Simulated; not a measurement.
# BSi2H3O: results and run times by method

BSi2H3O (SMILES B1[SiH]2O[SiH]12) has 7 atoms, and is taken here as neutral and with spin multiplicity 1. A run at the r²SCAN-D4/def2-SVP level (79 basis functions) took 1.3 s, on 2 threads of an Arm Neoverse V1. Every run below took under ten seconds.

Neighbour distances include: Si–Si 2.47 Å, Si–O 1.70 Å, B–Si 1.88 Å, Si–H 1.47 Å. Single points, computed with an electronic-structure code. Each run used 2 threads of an Arm Neoverse V1.

| Method | Basis | Energy (hartree) | Wall time | Notes |
| --- | --- | --- | --- | --- |
| r²SCAN-D4 | def2-SVP (79 functions) | −680.44199 | 1.3 s | no search from other starts |
| HF | STO-3G (31 functions) | −671.01786 | 0.12 s |  |

No ratio is drawn from the two times, since the runs differ in settings.

The r²SCAN-D4/def2-SVP run was launched with `dft run input.yaml --threads 2 --pin off --max-ram 4350MiB --events-out events.jsonl --progress --plain --runs-dir runs`.

Times are wall-clock times, each measured once on a host shared with other jobs, which makes it rough. The program was a development build of December 2026, and later builds may differ in speed. Unless noted, its times include a search for a lower state from other starts. Results belong to these settings; their convergence is not shown here.
